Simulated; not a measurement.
# How long does r²SCAN take for C3H10ClFSi2?

C3H10ClFSi2 (SMILES CC[SiH](Cl)C(F)[SiH3]) has 17 atoms, and is taken here as neutral and with spin multiplicity 1. A run at the r²SCAN-D4/def2-SVP level (160 basis functions) finished in 2.4 s, on 4 threads of an Arm Neoverse V1. Every run below took under ten seconds.

Neighbour distances include: Si–Cl 2.03 Å, Si–C 1.90 to 1.92 Å, C–F 1.40 Å, C–C 1.53 Å. Single points, computed with an electronic-structure code. Each run used 4 threads of an Arm Neoverse V1.

| Method | Basis | Energy (hartree) | Wall time | Notes |
| --- | --- | --- | --- | --- |
| r²SCAN-D4 | def2-SVP (160 functions) | −1258.71606 | 2.4 s | no search from other starts |
| HF | STO-3G (57 functions) | −1241.95766 | 0.24 s |  |

No cost ratio is given, since the runs differ in settings.

The r²SCAN-D4/def2-SVP run was launched with `dft run input.yaml --threads 4 --pin off --max-ram 7830MiB --events-out events.jsonl --progress --plain --runs-dir runs`.

Times are wall-clock times, each measured once on a host shared with other jobs, which makes it rough. The times of the program are those of a development build of December 2026. Unless noted, its times include a search for a lower state from other starts. The results hold for the settings shown, and need not be converged.
